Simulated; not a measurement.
# What PBEsol and HSE06 cost for CdZn3S4

The system is a crystal of composition CdZn3S4. A run at the HSE06 level (8 atoms, 6×6×4 k mesh) took 14 min, on 4 threads of an Intel Xeon at 2.7 GHz.

Cell: 8 atoms, space group Cm, edges of 3.854, 6.704 and 6.717 Å, angles of 99.4°, 90° and 106.7°, 20.47 Å³ per atom. Single points with forces, stress, bands on a path and fields on a grid, computed with an electronic-structure code. Settings: plane waves to 420 eV with PAW; no spin polarisation.

| Method | k mesh | Gap (eV) | Pressure (GPa) | Largest force (eV/Å) | Wall time | Hardware |
| --- | --- | --- | --- | --- | --- | --- |
| PBEsol | 8×8×4 | 1.64 | 0.0 | 0.001 | 21 s | 4 threads, Intel Xeon 6975P-C (Granite Rapids) |
| HSE06 | 6×6×4 | 2.94 | 2.8 | 0.067 | 14 min | 4 threads, Intel Xeon at 2.7 GHz |

No cost ratio is given, since the runs differ in hardware and settings.

The HSE06 run was launched with `dft run input.yaml --threads 4 --pin off --max-ram 10240MiB --backend cpu --events-out ev --progress --plain --runs-dir out`.

Times are wall-clock times, each measured once on a shared host, where other jobs can slow it. The times of the program are those of a development build of December 2026. Gaps are read on the k mesh, which can miss the band edges. The results hold for the settings shown, and need not be converged.
